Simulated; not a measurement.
# How long does B2GP-PLYP take for Si2H3OCl2F?

Si2H3OCl2F has 9 atoms, and is taken here with a charge of −1 and with spin multiplicity 2. A run at the B2GP-PLYP/def2-SVP level (115 basis functions) finished in 10 s, on 4 threads of an AMD EPYC 7R13 (Zen 3). Every run below took under a minute.

Neighbour distances include: Si–Cl 2.04 Å, Si–Si 2.34 Å, Si–F 1.59 Å, Si–O 1.64 Å. Single point, computed with an electronic-structure code. Settings: def2-SVP (115 functions); unrestricted; density fitting. B2GP-PLYP (22 frozen orbitals) took 10 s on 4 threads of an AMD EPYC 7R13 (Zen 3). Result: energy −1674.87183 hartree.

Another geometry was used too. Neighbour distances include: Si–Cl 1.83 to 2.16 Å, Si–Si 2.41 Å, Si–F 1.45 Å, Si–O 1.74 Å. The geometry need not be a minimum. Single point, run with an electronic-structure code. Settings: def2-mTZVP (140 functions); restricted open-shell. r²SCAN0 took 11 s on 4 threads of an AMD EPYC 7R13 (Zen 3). Result: energy −1676.23577 hartree.

The B2GP-PLYP/def2-SVP run was launched with `dft run in.yaml --threads 4 --pin off --events-out ev --progress --plain --max-ram 10444MiB`.

Each time is the wall time of a single run on a host shared with other jobs, which makes it rough. The program was a development build of December 2026, and later builds may differ in speed. Unless noted, its times include a search for a lower state from other starts. The results hold for the settings shown, and need not be converged.
